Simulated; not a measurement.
# How long does r²SCAN take for Si2H4OCl?

Si2H4OCl (SMILES [O][SiH].[SiH3]Cl) has 8 atoms, and is taken here as neutral and with spin multiplicity 2. A run at the r²SCAN-D4/def2-SVP level (88 basis functions) took 2.2 s, on 2 threads of an Intel Xeon Platinum 8488C (Sapphire Rapids). Every run below took under ten seconds.

Neighbour distances: Si–Cl 2.03 Å, Si–O 1.51 Å, Si–H 1.45 to 1.47 Å. No bond of normal length joins SiH3Cl and SiHO, which come within 2.63 Å. Single points, run with an electronic-structure code. Settings: unrestricted. Each one ran with 2 threads of an Intel Xeon Platinum 8488C (Sapphire Rapids).

| Method | Basis | Energy (hartree) | Wall time | Notes |
| --- | --- | --- | --- | --- |
| r²SCAN-D4 | def2-SVP (88 functions) | −1116.28176 | 2.2 s | no search from other starts |
| HF | STO-3G (36 functions) | −1101.88676 | 1.3 s |  |

No cost ratio is given, since the runs differ in settings. ⟨S²⟩ of the unrestricted determinant reaches 1.28, against 0.75 for a pure spin state.

The r²SCAN-D4/def2-SVP run was launched with `dft run input.yaml --threads 2 --pin off --max-ram 4350MiB --events-out events.jsonl --progress --plain --runs-dir runs`.

Each time is the wall time of a single run on a host shared with other jobs, which makes it rough. The program was a development build of December 2026, and later builds may differ in speed. Unless noted, its times include a search for a lower state from other starts. The results hold for the settings shown, and need not be converged.
